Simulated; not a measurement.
# CH2PZn: results and run times by method

CH2PZn (SMILES C=[P][Zn]) has 5 atoms, and is taken here as neutral and with spin multiplicity 2. A run at the CCSD(T)/def2-SVP level (73 basis functions) took 16 s, on 1 thread of an Arm Neoverse V2. Every run below took under a minute.

Neighbour distances: Zn–P 2.42 Å, C–P 1.68 Å, C–H 1.09 Å. Single points, computed with an electronic-structure code. Settings: unrestricted. Each run used 1 thread of an Arm Neoverse V2.
- PBE0 (def2-TZVPD, 149 functions; also forces): 12 s; energy −2159.59436 hartree, dipole 0.79 D
- MP2 (def2-TZVPP, 165 functions; 11 frozen orbitals): 22 s; energy −2158.64980 hartree, correlation energy −1.10034 hartree
- CCSD(T) (def2-SVP, 73 functions; 11 frozen orbitals): 16 s; energy −2157.75735 hartree, correlation energy −0.61807 hartree

No ratio to PBE0/def2-TZVPD is drawn for MP2/def2-TZVPP or CCSD(T)/def2-SVP, since the runs differ in settings. ⟨S²⟩ of the unrestricted determinant reaches 1.19, against 0.75 for a pure spin state.

Another geometry was used too. Neighbour distances: Zn–P 2.60 Å, C–P 1.66 Å, C–H 1.08 Å. Single point, computed with an electronic-structure code. Settings: def2-SVP (73 functions); unrestricted; no search from other starts. r²SCAN-D4 took 4.2 s on 1 thread of an Arm Neoverse V2. Result: energy −2159.52827 hartree.

The CCSD(T)/def2-SVP run was launched with `dft run input.yaml --threads 1 --pin off --max-ram 2610MiB --events-out events.jsonl --progress --plain --runs-dir runs`.

Each time is the wall time of a single run on a host shared with other jobs, which makes it rough. The program was a development build of December 2026, and later builds may differ in speed. Unless noted, its times include a search for a lower state from other starts. Results belong to these settings; their convergence is not shown here.
